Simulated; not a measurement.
# Timings for Al11SbN12: r²SCAN and HSE06

The system is a supercell of composition Al11SbN12. A run at the HSE06 level (24 atoms, 1×1×1 shifted k mesh) took 4.7 s, on one NVIDIA H100 GPU and 4 threads of an AMD EPYC 7R13 (Zen 3). Every run below took under ten seconds.

Cell: 24 atoms, edges of 6.191, 6.191 and 9.287 Å, angles of 60°, 10.49 Å³ per atom. Single points with forces, populations and analysis of states, run with an electronic-structure code. Settings: a 1×1×1 shifted k mesh; no spin polarisation; symmetry off.
- r²SCAN (plane waves to 500 eV with PAW): 7.1 s on 4 threads of an AMD EPYC 7R13 (Zen 3); gap 1.82 eV, largest force 0.156 eV/Å
- HSE06 (plane waves to 420 eV with PAW): 4.7 s on one NVIDIA H100 GPU and 4 threads of an AMD EPYC 7R13 (Zen 3); gap 2.46 eV, largest force 0.169 eV/Å

No cost ratio is given, since the runs differ in hardware and settings. At one k point in this cell, the results of HSE06 may be off.

The HSE06 run was launched with `dft run in.yaml --threads 4 --pin off --max-ram 42750MiB --runs-dir r --events-out ev --progress --plain --backend cuda --devices 0, --max-vram 37GiB`.

Each time is the wall time of a single run on a shared host, where other jobs can slow it. Other jobs may have used the GPU too. The program was a development build of December 2026, and later builds may differ in speed. Gaps lie between the cell's highest filled and lowest empty level on the k mesh. The 1×1×1 mesh is coarse, and a denser one would cost more. Results belong to these settings; their convergence is not shown here.
